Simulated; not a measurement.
# C2H5BF2Si: results and run times by method

C2H5BF2Si (SMILES F[Si]1(F)BCC1) has 11 atoms, and is taken here as neutral and with spin multiplicity 1. A run at the CCSD(T)/def2-TZVPP level (267 basis functions) needed 4.4 min, on 4 threads of an Arm Neoverse V1. Every run below took under five minutes.

Neighbour distances include: Si–F 1.59 to 1.60 Å, Si–C 1.87 Å, B–Si 2.01 Å, C–C 1.56 Å. Single points, computed with an electronic-structure code. Hardware for each run: 4 threads of an Arm Neoverse V1.

| Method | Basis | Energy (hartree) | Correlation energy (hartree) | HOMO–LUMO gap (eV) | Dipole (D) | Wall time | Notes |
| --- | --- | --- | --- | --- | --- | --- | --- |
| BLYP-D4 | def2-TZVPP (267 functions) | −593.41970 | – | 3.24 | – | 2.6 s |  |
| revPBE-D4 | def2-TZVPP (267 functions) | −593.33666 | – | 3.21 | – | 2.4 s |  |
| B97M-V | def2-TZVPP (267 functions) | −593.34910 | – | 3.71 | – | 11 s |  |
| r²SCAN-D4 | def2-TZVPP (267 functions) | −593.30719 | – | 3.74 | 2.52 | 5.5 s | also forces |
| HSE06-D4 | def2-TZVPP (267 functions) | −593.01906 | – | 4.62 | – | 3.7 s |  |
| PBE0-D4 | def2-TZVPP (267 functions) | −593.04086 | – | 5.41 | – | 3.3 s |  |
| r²SCANh-D4 | def2-TZVPP (267 functions) | −593.29229 | – | 4.55 | – | 6.0 s |  |
| PBE-QIDH | def2-TZVPP (267 functions) | −592.91264 | – | – | – | 7.0 s | 10 frozen orbitals |
| MP2 | def2-QZVPP (505 functions) | −592.52612 | −1.12711 | – | – | 29 s | 10 frozen orbitals |
| RPA@PBE | def2-TZVPP (267 functions) | −592.97282 | −1.66667 | – | – | 7.0 s | 10 frozen orbitals |
| CCSD(T) | def2-TZVPP (267 functions) | −592.49168 | −1.11604 | – | – | 4.4 min | 10 frozen orbitals |

With matching settings and hardware, PBE-QIDH/def2-TZVPP took about 2.7 times as long as BLYP-D4/def2-TZVPP, RPA@PBE/def2-TZVPP about 2.7 times and CCSD(T)/def2-TZVPP about 100 times. No ratio to BLYP-D4/def2-TZVPP is drawn for r²SCAN-D4/def2-TZVPP or MP2/def2-QZVPP, since the runs differ in settings.

The CCSD(T)/def2-TZVPP run was launched with `dft run in.yaml --threads 4 --pin off --events-out ev --progress --plain --max-ram 10444MiB`.

Times are wall-clock times, each measured once on a shared host, where other jobs can slow it. The times of the program are those of a development build of December 2026. Unless noted, its times include a search for a lower state from other starts. The results hold for the settings shown, and need not be converged.
